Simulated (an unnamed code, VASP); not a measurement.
ZnGeAs2: results and run times by method

The system is a crystal of composition ZnGeAs2. A relaxation of cell and atoms at the r²SCAN+rVV10 level (4 atoms, 8×8×8 k mesh) finished in 80 s in the unnamed code, on 2 threads of an Arm Neoverse V2.

Starting cell: 4 atoms, space group R-3m, edges of 6.783 Å, angles of 30.9°, 18.30 Å³ per atom. Relaxation of cell and atoms, run with the unnamed code. Settings: plane waves to 500 eV with PAW; an 8×8×8 k mesh; no spin polarisation. r²SCAN+rVV10 took 80 s on 2 threads of an Arm Neoverse V2. Result: relaxed volume 18.43 Å³/atom, no gap.

The cell is the same as at the start above. Single point with forces, stress and fields on a grid, run with VASP 6.6.1. Settings: plane waves to 500 eV with PAW (As, Ge_d, Zn); a 6×6×6 k mesh; no spin polarisation. PBEsol result: no gap, pressure 0.3 GPa, largest force 0.005 eV/Å.

The r²SCAN+rVV10 run was launched with:
    dft run input.yaml --threads 2 --pin off --max-ram 2211MiB --backend cpu --events-out ev --progress --plain --runs-dir out

Times are wall-clock times, each measured once on a host shared with other jobs, which makes it rough. The unnamed code was a development build of December 2026, and later builds may differ in speed. Results belong to these settings; their convergence is not shown here.
